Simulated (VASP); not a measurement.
Hg3Zn at 2 levels of theory: results, times and hardware

The system is a crystal of composition Hg3Zn. A run at the r²SCAN level (4 atoms, 6×6×6 k mesh) took 2.6 min in VASP, with 1 MPI rank on an Intel Xeon. Every run below took under five minutes.

Cell: 4 atoms, space group Fm-3m, edges of 5.245 Å, angles of 60°, 25.50 Å³ per atom. Single points, computed with VASP 6.6.1. Settings: plane waves to 520 eV with PAW (Hg, Zn); a 6×6×6 k mesh; no spin polarisation.

Method  Gap (eV)  Pressure (GPa)  Wall time  Hardware
PBE     none      −0.4            66 s       1 MPI rank, Intel Xeon Platinum 8259CL (Cascade Lake)
r²SCAN  none      −1.6            2.6 min    1 MPI rank, Intel Xeon

No ratio is drawn from the two times, since the runs differ in hardware and settings. The time of r²SCAN includes a first step with PBE, which took 31 s.

Each step of the r²SCAN run was launched with:
    mpirun -np 1 vasp_std > vasp.out

Each time is the wall time of a single run on a shared host, where other jobs can slow it. Results belong to these settings; their convergence is not shown here.
